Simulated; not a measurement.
# The cost of calculations on C3H10O2Si

C3H10O2Si (SMILES CC[Si](C)(O)O) has 16 atoms, and is taken here as neutral and with spin multiplicity 3, which need not be its ground state. A run at the PBE0/def2-SVPD level (210 basis functions) took 65 s, on 2 threads of an Intel Xeon at 2.5 GHz (Skylake/Cascade Lake).

Neighbour distances include: Si–O 1.67 to 1.68 Å, Si–C 1.86 to 1.87 Å, C–C 1.53 Å, O–H 0.96 Å. Single point, run with an electronic-structure code. Settings: def2-SVPD (210 functions); unrestricted. PBE0 took 65 s on 2 threads of an Intel Xeon at 2.5 GHz (Skylake/Cascade Lake). Result: energy −559.44277 hartree.

Another geometry was used too. Neighbour distances include: Si–O 1.64 Å, Si–C 1.90 Å, C–C 1.53 Å, O–H 0.95 Å. Single point, computed with an electronic-structure code. Settings: def2-SVP (138 functions); unrestricted; no search from other starts. r²SCAN-D4 took 25 s on 2 threads of an Intel Xeon at 2.5 GHz (Skylake/Cascade Lake). Result: energy −559.64570 hartree.

The PBE0/def2-SVPD run was launched with `dft run input.yaml --threads 2 --pin off --max-ram 4350MiB --events-out events.jsonl --progress --plain --runs-dir runs`.

Each time is the wall time of a single run on a host shared with other jobs, which makes it rough. The program was a development build of December 2026, and later builds may differ in speed. Unless noted, its times include a search for a lower state from other starts. Results belong to these settings; their convergence is not shown here.
